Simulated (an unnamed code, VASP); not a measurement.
# How long does r²SCAN take for NH4I?

The system is a crystal of composition NH4I. A relaxation of cell and atoms at the r²SCAN+rVV10 level (6 atoms, 8×8×8 k mesh) finished in 31 s in the unnamed code, on 2 threads of an Intel Xeon 6975P-C (Granite Rapids).

Starting cell: 6 atoms, space group R-3m, edges of 5.665 Å, angles of 38.1°, 10.37 Å³ per atom. Relaxation of cell and atoms, computed with the unnamed code. Settings: plane waves to 500 eV with PAW; an 8×8×8 k mesh; no spin polarisation. r²SCAN+rVV10 took 31 s on 2 threads of an Intel Xeon 6975P-C (Granite Rapids). Result: relaxed volume 11.11 Å³/atom, no gap.

The cell is the same as at the start above. Single point with forces and stress, run with VASP 6.6.1. Settings: plane waves to 600 eV with PAW (H, I, N); a 6×6×6 k mesh; no spin polarisation; PBEsol. Result: no gap, pressure −0.1 GPa, largest force 0.012 eV/Å.

The r²SCAN+rVV10 run was launched with `dft run input.yaml --threads 2 --pin off --max-ram 2211MiB --backend cpu --events-out ev --progress --plain --runs-dir out`.

Times are wall-clock times, each measured once on a host shared with other jobs, which makes it rough. The times of the unnamed code are those of a development build of December 2026. Results belong to these settings; their convergence is not shown here.
